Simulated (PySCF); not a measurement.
# Timings for CH2BBr2O: LC-ωPBE, HSE06 and more

CH2BBr2O (SMILES [CH2]OB(Br)Br) has 7 atoms, and is taken here as neutral and with spin multiplicity 2. A run at the HSE06/def2-SVPD level (161 basis functions) finished in 24 s in PySCF, on 1 thread of an Arm Neoverse V2. Every run below took under a minute.

Neighbour distances: B–Br 1.91 to 1.92 Å, C–O 1.34 Å, B–O 1.34 Å, C–H 1.09 Å. Single points, run with PySCF 2.14.0 (with in-house routines). Settings: unrestricted; density fitting. Hardware for each run: 1 thread of an Arm Neoverse V2.

| Method | Basis | Energy (hartree) | Dipole (D) | Wall time |
| --- | --- | --- | --- | --- |
| HSE06 | def2-SVPD (161 functions) | −5286.25743 | 1.78 | 24 s |
| LC-ωPBE | def2-SVP (116 functions) | −5286.22017 | 1.89 | 12 s |
| M06-2X | def2-TZVP (201 functions) | −5287.82304 | 1.83 | 38 s |

No ratio to HSE06/def2-SVPD is drawn for LC-ωPBE/def2-SVP or M06-2X/def2-TZVP, since the runs differ in settings.

Each time is the wall time of a single run on a shared host, where other jobs can slow it. Results belong to these settings; their convergence is not shown here.
